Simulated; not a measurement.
# The cost of calculations on CH4BNSi

CH4BNSi has 8 atoms, and is taken here as neutral and with spin multiplicity 1. A run at the CCSD(T)/def2-TZVPP level (191 basis functions) finished in 20 s, on 2 threads of an Intel Xeon 6975P-C (Granite Rapids).

Neighbour distances include: Si–N 1.71 Å, Si–C 1.70 Å, B–Si 2.09 Å, B–N 1.50 Å. Single points, run with an electronic-structure code. Settings: def2-TZVPP (191 functions). Each run used 2 threads of an Intel Xeon 6975P-C (Granite Rapids).

| Method | Energy (hartree) | Correlation energy (hartree) | HOMO–LUMO gap (eV) | Wall time | Notes |
| --- | --- | --- | --- | --- | --- |
| PBE-D4 | −409.32912 | – | – | 1.8 s |  |
| r²SCAN-D4 | −409.53682 | – | – | 3.2 s |  |
| B3LYP-D4 | −409.66833 | – | – | 2.1 s |  |
| PBE0-D4 | −409.36747 | – | 4.50 | 1.8 s |  |
| ωB97M-V | −409.56342 | – | – | 5.5 s |  |
| CCSD(T) | −408.92018 | −0.63582 | – | 20 s | 8 frozen orbitals |

On like hardware and at like settings, r²SCAN-D4 took about 1.8 times as long as PBE-D4, ωB97M-V about 3.1 times and CCSD(T) about 11 times.

The CCSD(T) run was launched with `dft run in.yaml --threads 2 --pin off --events-out ev --progress --plain --max-ram 4352MiB`.

Each time is the wall time of a single run on a shared host, where other jobs can slow it. The program was a development build of December 2026, and later builds may differ in speed. Unless noted, its times include a search for a lower state from other starts. The results hold for the settings shown, and need not be converged.
